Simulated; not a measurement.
# C5H6F2OSi at 4 levels of theory: results, times and hardware

C5H6F2OSi (SMILES CC1=CC=CO[Si]1(F)F) has 15 atoms, and is taken here as neutral and with spin multiplicity 1. A run at the CCSD(T)/def2-SVP level (160 basis functions) needed 68 s, on 4 threads of an Arm Neoverse V1. Every run below took under five minutes.

Neighbour distances include: Si–F 1.61 Å, Si–O 1.67 Å, Si–C 1.83 Å, C–O 1.35 Å. Single points, computed with an electronic-structure code. Each run used 4 threads of an Arm Neoverse V1.
- PBE0 (def2-SVPD, 241 functions; also forces): 9.0 s; energy −757.66520 hartree, HOMO–LUMO gap 5.30 eV, dipole 3.17 D
- MP2 (def2-TZVPP, 374 functions; 13 frozen orbitals): 15 s; energy −757.52626 hartree, correlation energy −1.63835 hartree
- CCSD(T) (def2-SVP, 160 functions; 13 frozen orbitals): 68 s; energy −756.59716 hartree, correlation energy −1.38679 hartree

No ratio to PBE0/def2-SVPD is drawn for MP2/def2-TZVPP or CCSD(T)/def2-SVP, since the runs differ in settings.

Another geometry was used too. Neighbour distances include: Si–F 1.60 Å, Si–O 1.62 Å, Si–C 1.86 Å, C–O 1.35 Å. Single point, computed with an electronic-structure code. Settings: def2-SVP (160 functions); no search from other starts. r²SCAN-D4 took 2.8 s on 4 threads of an Arm Neoverse V1. Result: energy −757.99294 hartree.

The CCSD(T)/def2-SVP run was launched with `dft run input.yaml --threads 4 --pin off --max-ram 7830MiB --events-out events.jsonl --progress --plain --runs-dir runs`.

Times are wall-clock times, each measured once on a host shared with other jobs, which makes it rough. The times of the program are those of a development build of December 2026. Unless noted, its times include a search for a lower state from other starts. Results belong to these settings; their convergence is not shown here.
